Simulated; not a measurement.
# ZrGe2As4: results and run times by method

The system is a slab of composition ZrGe2As4. A run at the r²SCAN level (7 atoms, 12×12×1 k mesh) needed 30 s, on 4 threads of an Arm Neoverse V1.

Cell: 7 atoms, edges of 3.843, 3.843 and 43.478 Å, angles of 90°, 90° and 120°. Single points with forces, stress and bands on a path, run with an electronic-structure code. Settings: a 12×12×1 k mesh; no spin polarisation. Hardware for each run: 4 threads of an Arm Neoverse V1.

| Method | Basis | Gap (eV) | Largest force (eV/Å) | Wall time | Notes |
| --- | --- | --- | --- | --- | --- |
| PBE | PAW, 420 eV | none | 0.318 | 20 s | also fields on a grid |
| r²SCAN | PAW, 500 eV | none | 0.000 | 30 s |  |

No cost ratio is given, since the runs differ in settings.

Another structure of this composition, at the start: 7 atoms, edges of 3.863, 3.863 and 43.478 Å, angles of 90°, 90° and 120°. Relaxation of the atoms and part of the cell, run with an electronic-structure code. Settings: plane waves to 500 eV with PAW; a 12×12×1 k mesh; no spin polarisation. r²SCAN took 2.2 min on 4 threads of an Arm Neoverse V1. Result: no gap.

The r²SCAN (single point) run was launched with `dft run input.yaml --threads 4 --pin off --max-ram 5529MiB --backend cpu --events-out ev --progress --plain --runs-dir out`.

Each time is the wall time of a single run on a host shared with other jobs, which makes it rough. The times of the program are those of a development build of December 2026. Results belong to these settings; their convergence is not shown here.
